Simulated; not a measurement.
C2F6NO4S2 at 11 levels of theory: results, times and hardware

C2F6NO4S2 (SMILES O=S(=O)([N-]S(=O)(=O)C(F)(F)F)C(F)(F)F) has 15 atoms, and is taken here with a charge of −1 and with spin multiplicity 1. A run at the CCSD(T)/def2-TZVPPD level (613 basis functions) finished in 2.7 min, on one NVIDIA H100 GPU and 11 threads of an AMD EPYC 7R13 (Zen 3). Every run below took under five minutes.

Neighbour distances: S–O 1.43 Å, N–S 1.57 Å, C–S 1.85 Å, C–F 1.33 to 1.34 Å. Single points, run with an electronic-structure code. Each run used one NVIDIA H100 GPU and 11 threads of an AMD EPYC 7R13 (Zen 3).

Method     Basis                         Energy (hartree)  Correlation energy (hartree)  HOMO–LUMO gap (eV)  Wall time  Notes
LDA        def2-TZVPPD (613 functions)   −1818.21054       –                             5.75                8.5 s
BLYP-D4    def2-TZVPPD (613 functions)   −1827.78916       –                             5.48                7.0 s
B97M-V     def2-TZVPPD (613 functions)   −1827.34975       –                             6.19                8.5 s
r²SCAN-D4  def2-TZVPPD (613 functions)   −1827.38891       –                             6.45                11 s       also forces
HSE06-D4   def2-TZVPPD (613 functions)   −1826.52852       –                             7.03                4.5 s
PBE0-D4    def2-TZVPPD (613 functions)   −1826.58569       –                             7.70                10 s
ωB97X-V    def2-TZVPPD (613 functions)   −1827.40502       –                             11.09               6.5 s
PBE-QIDH   def2-TZVPPD (613 functions)   −1826.27024       –                             –                   12 s       23 frozen orbitals
MP2        def2-QZVPPD (1007 functions)  −1825.49813       −3.61733                      –                   8.5 s      23 frozen orbitals
RPA@PBE    def2-TZVPPD (613 functions)   −1826.55760       −4.97534                      –                   11 s       23 frozen orbitals
CCSD(T)    def2-TZVPPD (613 functions)   −1825.27468       −3.46255                      –                   2.7 min    23 frozen orbitals

No ratio to LDA/def2-TZVPPD is drawn for the higher levels, because of different settings or a GPU on a shared host.

The CCSD(T)/def2-TZVPPD run was launched with:
    dft run in.yaml --threads 11 --pin off --events-out ev --progress --plain --max-ram 174080MiB --backend cuda --devices 0, --max-vram 75GiB

Times are wall-clock times, each measured once on a shared host, where other jobs can slow it. The program was a development build of December 2026, and later builds may differ in speed. Unless noted, its times include a search for a lower state from other starts. The results hold for the settings shown, and need not be converged.
